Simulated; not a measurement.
C3H8OSi at 11 levels of theory: results, times and hardware

C3H8OSi (SMILES C[Si]1(C)CO1) has 13 atoms, and is taken here as neutral and with spin multiplicity 1. A run at the CCSD(T)/def2-TZVPP level (278 basis functions) took 5.8 min, on 4 threads of an Arm Neoverse N1.

Neighbour distances: Si–O 1.66 Å, Si–C 1.81 to 1.85 Å, C–O 1.48 Å, C–H 1.09 Å. Single points, computed with an electronic-structure code. Each one ran with 4 threads of an Arm Neoverse N1.

Method      Basis                       Energy (hartree)  Correlation energy (hartree)  HOMO–LUMO gap (eV)  Dipole (D)  Wall time  Notes
BLYP-D4     def2-TZVPP (278 functions)  −483.88659        –                             5.64                –           3.6 s
revPBE-D4   def2-TZVPP (278 functions)  −483.85886        –                             5.71                –           3.6 s
B97M-V      def2-TZVPP (278 functions)  −483.86145        –                             6.19                –           16 s
r²SCAN-D4   def2-TZVPP (278 functions)  −483.81834        –                             6.27                2.45        9.0 s      also forces
HSE06-D4    def2-TZVPP (278 functions)  −483.59151        –                             7.04                –           6.0 s
PBE0-D4     def2-TZVPP (278 functions)  −483.60947        –                             7.82                –           5.5 s
r²SCAN0-D4  def2-TZVPP (278 functions)  −483.79210        –                             8.22                –           9.0 s
B2PLYP      def2-TZVPP (278 functions)  −483.66742        –                             –                   –           10 s       9 frozen orbitals
MP2         def2-QZVPP (538 functions)  −483.11014        −0.93953                      –                   –           46 s       9 frozen orbitals
RPA@PBE     def2-TZVPP (278 functions)  −483.55000        −1.45455                      –                   –           10 s       9 frozen orbitals
CCSD(T)     def2-TZVPP (278 functions)  −483.11186        −0.95985                      –                   –           5.8 min    9 frozen orbitals

At the same numerical settings on the same kind of machine, B2PLYP/def2-TZVPP took about 2.8 times as long as BLYP-D4/def2-TZVPP, RPA@PBE/def2-TZVPP about 2.8 times and CCSD(T)/def2-TZVPP about 97 times. No ratio to BLYP-D4/def2-TZVPP is drawn for r²SCAN-D4/def2-TZVPP or MP2/def2-QZVPP, since the runs differ in settings.

The CCSD(T)/def2-TZVPP run was launched with:
    dft run in.yaml --threads 4 --pin off --events-out ev --progress --plain --max-ram 10444MiB

Times are wall-clock times, each measured once on a host shared with other jobs, which makes it rough. The program was a development build of December 2026, and later builds may differ in speed. Unless noted, its times include a search for a lower state from other starts. Results belong to these settings; their convergence is not shown here.
